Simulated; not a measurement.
# The cost of calculations on GaAlSiH5F

GaAlSiH5F has 9 atoms, and is taken here as neutral and with spin multiplicity 1. A run at the r²SCAN-D4/def2-SVP level (107 basis functions) took 1.3 s, on 2 threads of an Intel Xeon 6975P-C (Granite Rapids).

Neighbour distances include: Ga–Si 2.47 Å, Ga–F 2.16 Å, Al–Si 2.75 Å, Al–F 1.75 Å. Single points, computed with an electronic-structure code. Hardware for each run: 2 threads of an Intel Xeon 6975P-C (Granite Rapids).
- r²SCAN-D4 (def2-SVP, 107 functions; no search from other starts): 1.3 s; energy −2559.02386 hartree, HOMO–LUMO gap 2.78 eV
- HF (STO-3G, 46 functions): 0.24 s; energy −2526.35832 hartree

No cost ratio is given, since the runs differ in settings.

The r²SCAN-D4/def2-SVP run was launched with `dft run input.yaml --threads 2 --pin off --max-ram 4350MiB --events-out events.jsonl --progress --plain --runs-dir runs`.

Times are wall-clock times, each measured once on a shared host, where other jobs can slow it. The program was a development build of December 2026, and later builds may differ in speed. Unless noted, its times include a search for a lower state from other starts. The results hold for the settings shown, and need not be converged.
